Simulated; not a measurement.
# Timings for Al3As3: PBE, PBE0 and more

Al3As3 has 6 atoms, and is taken here as neutral and with spin multiplicity 1. A run at the PBE0-D4/def2-TZVPD level (291 basis functions) needed 12 s, on 4 threads of an Arm Neoverse V2. Every run below took under a minute.

Neighbour distances: Al–As 2.33 Å, Al–Al 2.87 Å. Single points, run with an electronic-structure code. Settings: def2-TZVPD (291 functions); no search from other starts. Hardware for each run: 4 threads of an Arm Neoverse V2.

| Method | Energy (hartree) | HOMO–LUMO gap (eV) | Wall time | Notes |
| --- | --- | --- | --- | --- |
| PBE-D4 | −7433.68732 | 0.78 | 5.5 s | started from an earlier run |
| r²SCAN-D4 | −7434.97514 | 1.06 | 12 s | started from an earlier run |
| PBE0-D4 | −7433.93411 | 2.25 | 12 s |  |

No ratio to PBE-D4 is drawn for r²SCAN-D4 or PBE0-D4, because of different settings or a start from an earlier run.

The PBE0-D4 run was launched with `dft run in.yaml --threads 4 --pin off --events-out ev --progress --plain --max-ram 4787MiB`.

Times are wall-clock times, each measured once on a shared host, where other jobs can slow it. The times of the program are those of a development build of December 2026. The results hold for the settings shown, and need not be converged.
